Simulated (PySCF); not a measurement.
# What HSE06 and PBE0 cost for C6H7FO

C6H7FO (SMILES C=COC=C(F)C=C) has 15 atoms, and is taken here as neutral and with spin multiplicity 1. An NMR calculation at the PBE0/pcSseg-1 level (171 basis functions) needed 21 s in PySCF, on 1 thread of an Intel Xeon Platinum 8488C (Sapphire Rapids).

Neighbour distances: C–F 1.36 Å, C–O 1.35 to 1.36 Å, C–C 1.32 to 1.44 Å, C–H 1.07 to 1.09 Å. NMR calculations, run with PySCF 2.14.0 (with in-house routines). Settings: density fitting. Each one ran with 1 thread of an Intel Xeon Platinum 8488C (Sapphire Rapids).

| Method | Basis | Mean C shielding (ppm) | Mean H shielding (ppm) | HOMO–LUMO gap (eV) | Wall time | Notes |
| --- | --- | --- | --- | --- | --- | --- |
| BHandHLYP | MINI (47 functions) | 113.0 | 24.32 | 7.13 | 3.8 s |  |
| HSE06 | pcseg-1 (147 functions) | 63.1 | 26.01 | 4.46 | 33 s | also fields on a grid |
| PBE0 | pcSseg-1 (171 functions) | 52.9 | 25.87 | 5.22 | 21 s | also field gradients |

No ratio to BHandHLYP/MINI is drawn for HSE06/pcseg-1 or PBE0/pcSseg-1, since the runs differ in settings.

Times are wall-clock times, each measured once on a host shared with other jobs, which makes it rough. The results hold for the settings shown, and need not be converged.
